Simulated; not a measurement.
The cost of calculations on BNH3Cl2

BNH3Cl2 has 7 atoms, and is taken here as neutral and with spin multiplicity 2. A geometry optimisation at the PBE0/def2-SVP level (79 basis functions) took 16 s, on 2 threads of an Intel Xeon 6975P-C (Granite Rapids).

Neighbour distances at the start: B–Cl 1.76 to 1.83 Å, B–N 1.38 Å, N–H 1.01 Å. No bond of normal length joins BNH2Cl2 and H, which come within 2.58 Å. Geometry optimisation, computed with an electronic-structure code. Settings: def2-SVP (79 functions); unrestricted. PBE0 took 16 s on 2 threads of an Intel Xeon 6975P-C (Granite Rapids). Result: energy −1001.09990 hartree, dipole 2.99 D.

Neighbour distances at the start: B–Cl 1.77 to 1.83 Å, B–N 1.38 Å, N–H 1.00 Å. No bond of normal length joins BNH2Cl2 and H, which come within 2.58 Å. Geometry optimisation, run with an electronic-structure code. Settings: 6-31G* (74 functions); unrestricted. HF took 17 s on 1 thread of an Arm Neoverse V2. Result: energy −999.89869 hartree, dipole 3.22 D.

The PBE0/def2-SVP run was launched with:
    dft run input.yaml --threads 2 --pin off --max-ram 3072MiB --backend cpu --events-out ev --progress --plain --runs-dir out

Times are wall-clock times, each measured once on a shared host, where other jobs can slow it. The times of the program are those of a development build of December 2026. Unless noted, its times include a search for a lower state from other starts. Results belong to these settings; their convergence is not shown here.
